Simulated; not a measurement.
Timings for C4HF4NS: r²SCAN, CCSD(T) and more

C4HF4NS (SMILES Fc1ncsc1C(F)(F)F) has 11 atoms, and is taken here as neutral and with spin multiplicity 1. A run at the CCSD(T)/def2-SVP level (149 basis functions) needed 97 s, on 2 threads of an Arm Neoverse V2. Every run below took under five minutes.

Neighbour distances include: C–S 1.73 to 1.74 Å, C–F 1.32 to 1.35 Å, C–N 1.30 to 1.35 Å, C–C 1.38 to 1.50 Å. Single points, run with an electronic-structure code. Each run used 2 threads of an Arm Neoverse V2.

Method   Basis                       Energy (hartree)  Correlation energy (hartree)  Wall time  Notes
MP2      def2-TZVPP (335 functions)  −1004.00722       −1.97191                      19 s       14 frozen orbitals
CCSD(T)  def2-SVP (149 functions)    −1002.76822       −1.60935                      97 s       14 frozen orbitals

No ratio is drawn from the two times, since the runs differ in settings.

Another geometry was used too. Neighbour distances include: C–S 1.73 Å, C–F 1.32 to 1.34 Å, C–N 1.29 to 1.34 Å, C–C 1.37 to 1.49 Å. Single point, computed with an electronic-structure code. Settings: def2-SVP (149 functions); no search from other starts. r²SCAN-D4 took 3.6 s on 2 threads of an Arm Neoverse V2. Result: energy −1004.44932 hartree, HOMO–LUMO gap 4.51 eV.

The CCSD(T)/def2-SVP run was launched with:
    dft run input.yaml --threads 2 --pin off --max-ram 5220MiB --events-out events.jsonl --progress --plain --runs-dir runs

Each time is the wall time of a single run on a shared host, where other jobs can slow it. The times of the program are those of a development build of December 2026. Unless noted, its times include a search for a lower state from other starts. Results belong to these settings; their convergence is not shown here.
